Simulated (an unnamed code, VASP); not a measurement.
# Timings for Si31Se: PBE, HSE06 and more

The system is a supercell of composition Si31Se with a charge of +1 per cell. A run at the HSE06 level (32 atoms, 1×1×1 shifted k mesh) needed 40 min in VASP, with 1 MPI rank on an Intel Xeon Platinum 8259CL (Cascade Lake).

Cell: 32 atoms, edges of 9.474 Å, angles of 109.5°, 20.46 Å³ per atom. Single points with forces, stress and populations, computed with VASP 6.6.1. Settings: spin-polarised; total moment held.

| Method | Basis | k mesh | Largest force (eV/Å) | Net moment (μB) | Wall time | Hardware | Notes |
| --- | --- | --- | --- | --- | --- | --- | --- |
| PBE | PAW (Se, Si), 400 eV | 1×1×1 | 0.501 | 1.00 | 2.9 min | 1 MPI rank, Intel Xeon | also fields on a grid |
| r²SCAN | PAW (Se, Si), 440 eV | 1×1×1 shifted | 0.057 | 1.00 | 19 min | 1 MPI rank, virtual AMD Turin |  |
| HSE06 | PAW (Se, Si), 400 eV | 1×1×1 shifted | 0.031 | 1.00 | 40 min | 1 MPI rank, Intel Xeon Platinum 8259CL (Cascade Lake) | PRECFOCK = Fast; also field gradients |

No ratio to PBE is drawn for r²SCAN or HSE06, since the runs differ in hardware and settings. The times of r²SCAN and HSE06 include a first step with PBE, which took 6.9 min and 5.4 min. A busy host probably lengthened the run of r²SCAN.

The cell is the same as above. Single points with forces, run with the unnamed code. Settings: a 1×1×1 shifted k mesh; spin-polarised; total moment held. Each run used one NVIDIA H100 GPU and 2 threads of an AMD EPYC 7R13 (Zen 3).

| Method | Basis | Gap (eV) | Largest force (eV/Å) | Net moment (μB) |
| --- | --- | --- | --- | --- |
| LDA | PAW (an earlier set), 420 eV | 0.11 | 0.020 | 1.00 |
| r²SCAN | PAW (an earlier set), 500 eV | 0.34 | 0.047 | 1.00 |

Another structure of this composition, at the start: 32 atoms, edges of 9.429 Å, angles of 109.5°, 20.16 Å³ per atom. Relaxation of the atoms, run with the unnamed code. Further output: populations and fields on a grid. Settings: plane waves to 500 eV with PAW; a 2×2×2 shifted k mesh; spin-polarised; r²SCAN. Result: gap 0.12 eV, net moment 1.00 μB.

Each step of the HSE06 run was launched with `mpirun -np 1 vasp_std > vasp.out`.

Each time is the wall time of a single run on a host shared with other jobs, which makes it rough. Gaps lie between the cell's highest filled and lowest empty level on the k mesh. The 1×1×1 mesh is coarse, and a denser one would cost more. Some runs may not have reached the lowest state. Results belong to these settings; their convergence is not shown here.
